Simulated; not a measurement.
Timings for C3H5F: PBE, CCSD(T) and more

C3H5F has 9 atoms, and is taken here with a charge of +1 and with spin multiplicity 2. A run at the CCSD(T)/def2-TZVPP level (194 basis functions) needed 2.8 min, on 4 threads of an Arm Neoverse V1.

Neighbour distances: C–F 1.35 Å, C–C 1.32 to 1.48 Å, C–H 1.08 to 1.09 Å. Single points, run with an electronic-structure code. Settings: unrestricted. Each one ran with 4 threads of an Arm Neoverse V1.

Method     Basis                       Energy (hartree)  Correlation energy (hartree)  Wall time  Notes
PBE-D4     def2-TZVPP (194 functions)  −216.63099        –                             1.9 s
r²SCAN-D4  def2-TZVPP (194 functions)  −216.77193        –                             3.6 s
B3LYP-D4   def2-TZVPP (194 functions)  −216.89354        –                             2.4 s
PBE0-D4    def2-TZVPP (194 functions)  −216.64324        –                             2.4 s
ωB97M-V    def2-TZVPP (194 functions)  −216.79300        –                             7.5 s
B2PLYP     def2-TZVPP (194 functions)  −216.71483        –                             3.8 s      4 frozen orbitals
MP2        def2-QZVPP (378 functions)  −216.46158        −0.74561                      14 s       4 frozen orbitals
CCSD(T)    def2-TZVPP (194 functions)  −216.46079        −0.75455                      2.8 min    4 frozen orbitals

No ratio to PBE-D4/def2-TZVPP is drawn for the higher levels, because of different settings or searches for a lower state.

The CCSD(T)/def2-TZVPP run was launched with:
    dft run in.yaml --threads 4 --pin off --events-out ev --progress --plain --max-ram 10444MiB

Times are wall-clock times, each measured once on a host shared with other jobs, which makes it rough. The program was a development build of December 2026, and later builds may differ in speed. Unless noted, its times include a search for a lower state from other starts. The results hold for the settings shown, and need not be converged.
